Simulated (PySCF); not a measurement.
# C4H4BF3O2 at 2 levels of theory: results, times and hardware

C4H4BF3O2 (SMILES OB(O)C#CCC(F)(F)F) has 14 atoms, and is taken here as neutral and with spin multiplicity 1. An NMR calculation at the PBE0/pcSseg-1 level (190 basis functions) took 30 s in PySCF, on 1 thread of an Arm Neoverse V2. Every run below took under a minute.

Neighbour distances include: C–F 1.34 to 1.35 Å, B–O 1.34 to 1.36 Å, C–C 1.20 to 1.52 Å, B–C 1.54 Å. NMR calculations, computed with PySCF 2.14.0 (with in-house routines). Settings: density fitting. Hardware for each run: 1 thread of an Arm Neoverse V2.
- OPBE (6-31G, 98 functions; continuum solvent, acetonitrile): 8.7 s; mean C shielding 118.7 ppm, mean H shielding 28.69 ppm, HOMO–LUMO gap 5.72 eV
- PBE0 (pcSseg-1, 190 functions; also field gradients and fields on a grid): 30 s; mean C shielding 99.0 ppm, mean H shielding 28.01 ppm, HOMO–LUMO gap 7.70 eV

No ratio is drawn from the two times, since the runs differ in settings.

Each time is the wall time of a single run on a shared host, where other jobs can slow it. Results belong to these settings; their convergence is not shown here.
